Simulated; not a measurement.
# Timings for GeSi2H3OF: HF and r²SCAN

GeSi2H3OF (SMILES O=[Si]=[GeH][SiH2]F) has 8 atoms, and is taken here as neutral and with spin multiplicity 1. A run at the r²SCAN-D4/def2-SVP level (111 basis functions) needed 2.5 s, on 2 threads of an Arm Neoverse V1. Every run below took under ten seconds.

Neighbour distances include: Ge–Si 2.33 to 2.40 Å, Si–F 1.62 Å, Si–O 1.51 Å, Ge–H 1.61 Å. Single points, run with an electronic-structure code. Each one ran with 2 threads of an Arm Neoverse V1.

| Method | Basis | Energy (hartree) | Wall time | Notes |
| --- | --- | --- | --- | --- |
| r²SCAN-D4 | def2-SVP (111 functions) | −2832.17446 | 2.5 s | no search from other starts |
| HF | STO-3G (49 functions) | −2796.50975 | 0.30 s |  |

No ratio is drawn from the two times, since the runs differ in settings.

The r²SCAN-D4/def2-SVP run was launched with `dft run input.yaml --threads 2 --pin off --max-ram 4350MiB --events-out events.jsonl --progress --plain --runs-dir runs`.

Each time is the wall time of a single run on a host shared with other jobs, which makes it rough. The times of the program are those of a development build of December 2026. Unless noted, its times include a search for a lower state from other starts. Results belong to these settings; their convergence is not shown here.
